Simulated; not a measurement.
How long does r²SCAN take for Sc2Ga5As?

The system is a crystal of composition Sc2Ga5As. A run at the r²SCAN level (16 atoms, 8×8×2 k mesh) took 3.2 min, on 1 thread of an Intel Xeon at 2.7 GHz.

Cell: 16 atoms, space group P4/nmm, edges of 4.069, 4.069 and 17.821 Å, angles of 90°, 18.45 Å³ per atom. Single points with forces and stress, run with an electronic-structure code. Settings: no spin polarisation. Hardware for each run: 1 thread of an Intel Xeon at 2.7 GHz.

Method  Basis        k mesh  Gap (eV)  Pressure (GPa)  Largest force (eV/Å)  Wall time
PBE     PAW, 420 eV  6×6×2   none      0.1             0.082                 70 s
r²SCAN  PAW, 500 eV  8×8×2   none      −2.2            0.121                 3.2 min

No ratio is drawn from the two times, since the runs differ in settings.

The r²SCAN run was launched with:
    dft run input.yaml --threads 1 --pin off --max-ram 2560MiB --backend cpu --events-out ev --progress --plain --runs-dir out

Each time is the wall time of a single run on a host shared with other jobs, which makes it rough. The times of the program are those of a development build of December 2026. Results belong to these settings; their convergence is not shown here.
